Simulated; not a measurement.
# The cost of calculations on SiPF

SiPF has 3 atoms, and is taken here as neutral and with spin multiplicity 5, which need not be its ground state. A run at the CCSD(T)/def2-QZVPP level (197 basis functions) finished in 41 s, on 4 threads of an Arm Neoverse V1. Every run below took under five minutes.

Neighbour distances: Si–P 2.22 Å, P–F 1.61 Å. Single points, run with an electronic-structure code. Settings: unrestricted.

| Method | Basis | Energy (hartree) | Correlation energy (hartree) | Wall time | Hardware | Notes |
| --- | --- | --- | --- | --- | --- | --- |
| PBE | cc-pVDZ (50 functions) | −730.14457 | – | 7.0 s | 1 thread, Intel Xeon at 2.5 GHz |  |
| r²SCAN | cc-pVDZ (50 functions) | −730.44776 | – | 9.6 s | 1 thread, Intel Xeon at 2.5 GHz |  |
| HF | cc-pVDZ (50 functions) | −729.00312 | – | 3.9 s | 1 thread, Intel Xeon at 2.5 GHz |  |
| B3LYP | cc-pVDZ (50 functions) | −730.56645 | – | 9.6 s | 1 thread, Intel Xeon at 2.5 GHz |  |
| PBE0 | cc-pVDZ (50 functions) | −730.19520 | – | 11 s | 1 thread, Intel Xeon at 2.5 GHz |  |
| ωB97M-V | cc-pVDZ (50 functions) | −730.46759 | – | 26 s | 1 thread, Intel Xeon at 2.5 GHz |  |
| B2PLYP | cc-pVDZ (50 functions) | −730.20659 | – | 11 s | 1 thread, Intel Xeon at 2.5 GHz | 11 frozen orbitals |
| RPA@PBE | cc-pVDZ (50 functions) | −729.51761 | −0.55284 | 9.1 s | 1 thread, Intel Xeon at 2.5 GHz | 11 frozen orbitals |
| CCSD(T) | cc-pVDZ (50 functions) | −729.36944 | −0.36632 | 22 s | 1 thread, Intel Xeon at 2.5 GHz | 11 frozen orbitals |
| CCSD(T) | def2-TZVPP (115 functions) | −729.54636 | −0.47730 | 11 s | 1 × NVIDIA H100 + 2 threads, AMD EPYC 7R13 (Zen 3) | 11 frozen orbitals |
| CCSD(T) | def2-QZVPP (197 functions) | −729.60740 | −0.51514 | 41 s | 4 threads, Arm Neoverse V1 | 11 frozen orbitals |
| CCSDT(Q) | cc-pVDZ (50 functions) | −729.37201 | −0.36888 | 2.5 min | 1 thread, Intel Xeon at 2.5 GHz | 11 frozen orbitals |

No ratio to PBE/cc-pVDZ is drawn for the higher levels, because of different hardware or settings or searches for a lower state. CCSDT(Q)/cc-pVDZ lies 2.57 millihartree below CCSD(T)/cc-pVDZ. A busy host probably lengthened several of these runs.

The CCSD(T)/def2-QZVPP run was launched with `dft run in.yaml --threads 4 --pin off --events-out ev --progress --plain --max-ram 9574MiB`.

Times are wall-clock times, each measured once on a host shared with other jobs, which makes it rough. Other jobs may have used the GPU too. The program was a development build of December 2026, and later builds may differ in speed. Unless noted, its times include a search for a lower state from other starts. Results belong to these settings; their convergence is not shown here.
